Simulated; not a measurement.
# What PBE and PBE0 cost for BH4O4

BH4O4 has 9 atoms, and is taken here as neutral and with spin multiplicity 2. A run at the PBE0-D4/def2-TZVPD level (233 basis functions) finished in 8.5 s, on 2 threads of an Arm Neoverse V2, building on an earlier run.

Neighbour distances: B–O 1.48 Å, O–H 0.96 Å. Single points, run with an electronic-structure code. Settings: def2-TZVPD (233 functions); unrestricted; no search from other starts; started from an earlier run. Each run used 2 threads of an Arm Neoverse V2.

| Method | Energy (hartree) | Wall time |
| --- | --- | --- |
| PBE-D4 | −328.02433 | 5.5 s |
| r²SCAN-D4 | −328.20766 | 11 s |
| PBE0-D4 | −328.00083 | 8.5 s |

No ratio to PBE-D4 is drawn for r²SCAN-D4 or PBE0-D4, because of a start from an earlier run.

The PBE0-D4 run was launched with `dft run in.yaml --threads 2 --pin off --events-out ev --progress --plain --max-ram 4352MiB`.

Times are wall-clock times, each measured once on a host shared with other jobs, which makes it rough. The program was a development build of December 2026, and later builds may differ in speed. Results belong to these settings; their convergence is not shown here.
